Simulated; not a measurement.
Timings for NiSi: PBE, PBE0 and more

NiSi has 2 atoms, and is taken here with a charge of +1 and with spin multiplicity 2. A run at the PBE0-D4/def2-SVP level (49 basis functions) finished in 12 s, on 2 threads of an Arm Neoverse V1.

Neighbour distances: Ni–Si 2.03 Å. Single points, computed with an electronic-structure code. Settings: unrestricted. Hardware for each run: 2 threads of an Arm Neoverse V1.

Method     Basis                    Energy (hartree)  Wall time  Notes
LDA        def2-TZVPP               −1793.69463       7.3 s
PBE-D4     def2-TZVPP               −1797.12254       15 s
r²SCAN-D4  def2-TZVPP               −1797.43814       43 s
B3LYP-D4   def2-TZVPP               −1797.53878       9.0 s
PBE0-D4    def2-SVP (49 functions)  −1796.78178       12 s
ωB97M-V    def2-TZVPP               −1797.36930       25 s
B2PLYP     def2-TZVPP               −1797.17782       40 s       10 frozen orbitals

No ratio to PBE-D4/def2-TZVPP is drawn for the higher levels, because of different settings or searches for a lower state. ⟨S²⟩ of the unrestricted determinant reaches 1.23, against 0.75 for a pure spin state.

The PBE0-D4/def2-SVP run was launched with:
    dft run input.yaml --threads 2 --pin off --max-ram 5120MiB --backend cpu --events-out ev --progress --plain --runs-dir out

Each time is the wall time of a single run on a host shared with other jobs, which makes it rough. The times of the program are those of a development build of December 2026. Unless noted, its times include a search for a lower state from other starts. Results belong to these settings; their convergence is not shown here.
